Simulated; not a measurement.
# C4H10AlN: results and run times by method

C4H10AlN (SMILES CC(C)C#[N+][AlH3-]) has 16 atoms, and is taken here as neutral and with spin multiplicity 1. A run at the CCSD(T)/def2-SVP level (138 basis functions) needed 5.1 s, on 4 threads of an Intel Xeon 6975P-C (Granite Rapids). Every run below took under ten seconds.

Neighbour distances include: Al–N 2.03 Å, C–N 1.17 Å, C–C 1.46 to 1.54 Å, Al–H 1.61 Å. Single points, computed with an electronic-structure code. Hardware for each run: 4 threads of an Intel Xeon 6975P-C (Granite Rapids).
- MP2 (def2-TZVPP, 337 functions; 10 frozen orbitals): 3.9 s; energy −454.70887 hartree, correlation energy −0.96587 hartree
- CCSD(T) (def2-SVP, 138 functions; 10 frozen orbitals): 5.1 s; energy −454.31572 hartree, correlation energy −0.89173 hartree

No cost ratio is given, since the runs differ in settings.

Another geometry was used too. Neighbour distances include: Al–N 1.98 Å, C–N 1.15 Å, C–C 1.43 to 1.53 Å, Al–H 1.57 Å. Single point, run with an electronic-structure code. Settings: def2-SVP (138 functions); no search from other starts. r²SCAN-D4 took 0.74 s on 4 threads of an Intel Xeon 6975P-C (Granite Rapids). Result: energy −455.21278 hartree.

The CCSD(T)/def2-SVP run was launched with `dft run input.yaml --threads 4 --pin off --max-ram 7830MiB --events-out events.jsonl --progress --plain --runs-dir runs`.

Times are wall-clock times, each measured once on a shared host, where other jobs can slow it. The times of the program are those of a development build of December 2026. Unless noted, its times include a search for a lower state from other starts. Results belong to these settings; their convergence is not shown here.
